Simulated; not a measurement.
CdGa31As32: results and run times by method

The system is a supercell of composition CdGa31As32 with a charge of −2 per cell. A run at the HSE06 level (64 atoms, 1×1×1 shifted k mesh) needed 94 s, on one NVIDIA GB200 GPU and 8 threads of an Arm Neoverse V2. Every run below took under five minutes.

Cell: 64 atoms, edges of 11.320 Å, angles of 90°, 22.67 Å³ per atom. Single points with forces, populations and analysis of states, computed with an electronic-structure code. Settings: a 1×1×1 shifted k mesh; spin-polarised; symmetry off. Each run used one NVIDIA GB200 GPU and 8 threads of an Arm Neoverse V2.

Method  Basis        Gap (eV)  Largest force (eV/Å)  Net moment (μB)  Wall time
r²SCAN  PAW, 500 eV  0.09      0.142                 0.98             8.6 s
HSE06   PAW, 420 eV  –         0.124                 –                94 s

No ratio is drawn from the two times, since the runs differ in settings. At one k point in this cell, the results of HSE06 may be off.

The HSE06 run was launched with:
    dft run in.yaml --threads 8 --pin off --max-ram 118750MiB --runs-dir r --events-out ev --progress --plain --backend cuda --devices 0, --max-vram 170GiB

Each time is the wall time of a single run on a shared host, where other jobs can slow it. Other jobs may have used the GPU too. The program was a development build of December 2026, and later builds may differ in speed. With spin, its times can include a search for a lower state. Gaps lie between the cell's highest filled and lowest empty level on the k mesh. The results hold for the settings shown, and need not be converged.
